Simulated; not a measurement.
# Timings for W18AgSe36: PBE, HSE06 and more

The system is a supercell of composition W18AgSe36. A run at the HSE06 level (55 atoms, 1×1×1 shifted k mesh) finished in 2.1 min, on one NVIDIA H100 GPU and 2 threads of an AMD EPYC 7R13 (Zen 3), building on an earlier run. Every run below took under five minutes.

Cell: 55 atoms, edges of 9.750, 9.750 and 12.826 Å, angles of 90°, 90° and 120°, 19.20 Å³ per atom. Single points with forces, run with an electronic-structure code. Settings: a 1×1×1 shifted k mesh; spin-polarised; total moment held. Hardware for each run: one NVIDIA H100 GPU and 2 threads of an AMD EPYC 7R13 (Zen 3).

| Method | Basis | Gap (eV) | Largest force (eV/Å) | Net moment (μB) | Wall time | Notes |
| --- | --- | --- | --- | --- | --- | --- |
| PBE | PAW (an earlier set), 550 eV | 0.05 | 0.005 | 1.00 | 4.4 s |  |
| r²SCAN | PAW (an earlier set), 500 eV | 0.09 | 0.419 | 1.00 | 20 s |  |
| HSE06 | PAW (an earlier set), 420 eV | – | 0.571 | – | 2.1 min | started from an earlier run; also populations, field gradients and analysis of states |

No ratio to PBE is drawn for r²SCAN or HSE06, since the runs differ in settings. At one k point in this cell, the results of HSE06 may be off.

Times are wall-clock times, each measured once on a host shared with other jobs, which makes it rough. Other jobs may have used the GPU too. The program was a development build of December 2026, and later builds may differ in speed. With spin, its times can include a search for a lower state. Gaps lie between the cell's highest filled and lowest empty level on the k mesh. The 1×1×1 mesh is coarse, and a denser one would cost more. Results belong to these settings; their convergence is not shown here.
